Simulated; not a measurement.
What PBE and r²SCAN cost for Sn2HBr3

The system is a periodic cell of composition Sn2HBr3. A run at the r²SCAN level (6 atoms, 6×8×4 k mesh) finished in 2.3 min, on 1 thread of an Intel Xeon at 2.5 GHz (Skylake/Cascade Lake).

Starting cell: 6 atoms, space group P1, edges of 4.320, 6.053 and 8.480 Å, angles of 99.8°, 89.5° and 108.7°, 34.45 Å³ per atom. Relaxation of cell and atoms, run with an electronic-structure code. Settings: plane waves to 420 eV with PAW; an 8×6×4 k mesh; no spin polarisation. PBE took 7.1 min on 3 threads of an Intel Xeon at 2.5 GHz (Skylake/Cascade Lake). Result: relaxed volume 34.24 Å³/atom, gap 1.92 eV.

Another cell: 6 atoms, space group Pm, edges of 6.228, 4.168 and 9.092 Å, angles of 90°, 114.1° and 90°, 35.91 Å³ per atom. Single point with forces and stress, run with an electronic-structure code. Settings: plane waves to 500 eV with PAW; a 6×8×4 k mesh; no spin polarisation. r²SCAN took 2.3 min on 1 thread of an Intel Xeon at 2.5 GHz (Skylake/Cascade Lake). Result: gap 2.29 eV, pressure −0.8 GPa, largest force 0.205 eV/Å.

The r²SCAN run was launched with:
    dft run input.yaml --threads 1 --pin off --max-ram 2560MiB --backend cpu --events-out ev --progress --plain --runs-dir out

Each time is the wall time of a single run on a host shared with other jobs, which makes it rough. The times of the program are those of a development build of December 2026. Gaps are read on the k mesh, which can miss the band edges. Results belong to these settings; their convergence is not shown here.
